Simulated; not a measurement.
Timings for C5H7N3S: HF and r²SCAN

C5H7N3S (SMILES CSc1ncc(C)nn1) has 16 atoms, and is taken here as neutral and with spin multiplicity 1. A run at the r²SCAN-D4/def2-SVP level (165 basis functions) needed 3.0 s, on 4 threads of an Arm Neoverse V1. Every run below took under ten seconds.

Neighbour distances include: C–S 1.73 to 1.82 Å, N–N 1.29 Å, C–N 1.31 to 1.34 Å, C–C 1.40 to 1.49 Å. Single points, computed with an electronic-structure code. Each one ran with 4 threads of an Arm Neoverse V1.

Method     Basis                     Energy (hartree)  Wall time  Notes
r²SCAN-D4  def2-SVP (165 functions)  −756.53287        3.0 s      no search from other starts
HF         STO-3G (56 functions)     −745.45649        0.30 s

No ratio is drawn from the two times, since the runs differ in settings.

The r²SCAN-D4/def2-SVP run was launched with:
    dft run input.yaml --threads 4 --pin off --max-ram 7830MiB --events-out events.jsonl --progress --plain --runs-dir runs

Times are wall-clock times, each measured once on a host shared with other jobs, which makes it rough. The times of the program are those of a development build of December 2026. Unless noted, its times include a search for a lower state from other starts. The results hold for the settings shown, and need not be converged.
